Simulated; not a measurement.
# How long does r²SCAN take for Li7Nb8CoO24?

The system is a supercell of composition Li7Nb8CoO24 with a charge of +1 per cell. A run at the r²SCAN level (40 atoms, 1×1×1 shifted k mesh) finished in 34 s, on 8 threads of an Arm Neoverse V1. Every run below took under a minute.

Cell: 40 atoms, edges of 5.550, 11.101 and 11.101 Å, angles of 55.7°, 10.90 Å³ per atom. Single points with forces, computed with an electronic-structure code. Settings: a 1×1×1 shifted k mesh; spin-polarised; total moment held. Each one ran with 8 threads of an Arm Neoverse V1.
- LDA (plane waves to 420 eV with PAW (an earlier set)): 16 s; gap 0.09 eV, net moment 3.00 μB
- PBE (plane waves to 550 eV with PAW (an earlier set)): 23 s; gap 0.72 eV, largest force 0.020 eV/Å, net moment 3.00 μB
- r²SCAN (plane waves to 500 eV with PAW (an earlier set)): 34 s; gap 1.75 eV, net moment 3.00 μB

No ratio to PBE is drawn for r²SCAN, since the runs differ in settings.

The r²SCAN run was launched with `dft run input.yaml --threads 8 --pin off --max-ram 19783MiB --backend cpu --events-out ev --progress --plain --runs-dir out`.

Times are wall-clock times, each measured once on a host shared with other jobs, which makes it rough. The program was a development build of December 2026, and later builds may differ in speed. With spin, its times can include a search for a lower state. Gaps lie between the cell's highest filled and lowest empty level on the k mesh. The 1×1×1 mesh is coarse, and a denser one would cost more. Some runs may not have reached the lowest state. Results belong to these settings; their convergence is not shown here.
